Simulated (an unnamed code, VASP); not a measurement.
# How long does r²SCAN take for Ba2ZrS4?

The system is a periodic cell of composition Ba2ZrS4. A relaxation of cell and atoms at the r²SCAN+rVV10 level (7 atoms, 4×6×6 k mesh) finished in 4.3 min in the unnamed code, on 2 threads of an AMD EPYC 7R13 (Zen 3).

Starting cell: 7 atoms, edges of 9.445, 4.983 and 4.830 Å, angles of 90°, 104.7° and 90°, 31.41 Å³ per atom. Relaxation of cell and atoms, run with the unnamed code. Further output: fields on a grid. Settings: plane waves to 500 eV with PAW; a 4×6×6 k mesh; no spin polarisation. r²SCAN+rVV10 took 4.3 min on 2 threads of an AMD EPYC 7R13 (Zen 3). Result: relaxed volume 32.25 Å³/atom, gap 0.39 eV.

The cell is the same as at the start above. Single point with forces and stress, computed with VASP 6.6.1. Settings: plane waves to 500 eV with PAW (Ba_sv, S, Zr_sv); a 4×6×4 k mesh; no spin polarisation; PBEsol. Result: gap 0.11 eV, pressure 0.5 GPa, largest force 0.116 eV/Å.

The r²SCAN+rVV10 run was launched with `dft run input.yaml --threads 2 --pin off --max-ram 20275MiB --backend cpu --events-out ev --progress --plain --runs-dir out`.

Times are wall-clock times, each measured once on a host shared with other jobs, which makes it rough. The times of the unnamed code are those of a development build of December 2026. Gaps are read on the k mesh, which can miss the band edges. Results belong to these settings; their convergence is not shown here.
